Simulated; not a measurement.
What PBE and RPA@PBE cost for B2O

B2O has 3 atoms, and is taken here as neutral and with spin multiplicity 5, which need not be its ground state. A run at the RPA@PBE/cc-pVDZ level (42 basis functions) took 0.57 s, on 1 thread of an Intel Xeon 6975P-C (Granite Rapids). Every run below took under ten seconds.

Neighbour distances: B–O 1.30 to 1.33 Å. Single points, run with an electronic-structure code. Each run used 1 thread of an Intel Xeon 6975P-C (Granite Rapids).

Method          Basis                   Energy (hartree)  Correlation energy (hartree)  Dipole (D)  Wall time  Notes
PBE             cc-pVDZ (42 functions)  −124.52307        –                             –           0.42 s     unrestricted
B97M-V          cc-pVDZ (42 functions)  −124.66574        –                             –           1.6 s      unrestricted
r²SCAN          cc-pVDZ (42 functions)  −124.62473        –                             0.17        0.96 s     unrestricted; also forces
HF              cc-pVDZ (42 functions)  −124.03047        –                             –           0.39 s     unrestricted
B3LYP           cc-pVDZ (42 functions)  −124.67023        –                             –           0.51 s     unrestricted
HSE06           cc-pVDZ (42 functions)  −124.51590        –                             –           0.66 s     unrestricted
ωB97M-V         cc-pVDZ (42 functions)  −124.60970        –                             0.25        2.2 s      unrestricted; also forces
B2PLYP          cc-pVDZ (42 functions)  −124.54264        –                             –           1.8 s      3 frozen orbitals; unrestricted
MP2             cc-pVDZ (42 functions)  −124.35001        −0.25812                      –           0.33 s     3 frozen orbitals; unrestricted; scalar-relativistic
RPA@PBE         cc-pVDZ (42 functions)  −124.45471        −0.45054                      –           0.57 s     3 frozen orbitals; unrestricted
SC-NEVPT2(4,6)  STO-3G (15 functions)   −122.44343        –                             –           0.15 s     frozen core; restricted open-shell

No ratio to PBE/cc-pVDZ is drawn for the higher levels, because of different settings or searches for a lower state.

The RPA@PBE/cc-pVDZ run was launched with:
    dft run in.yaml --threads 1 --pin off --events-out ev --progress --plain --max-ram 2393MiB

Each time is the wall time of a single run on a shared host, where other jobs can slow it. The program was a development build of December 2026, and later builds may differ in speed. Unless noted, its times include a search for a lower state from other starts. The results hold for the settings shown, and need not be converged.
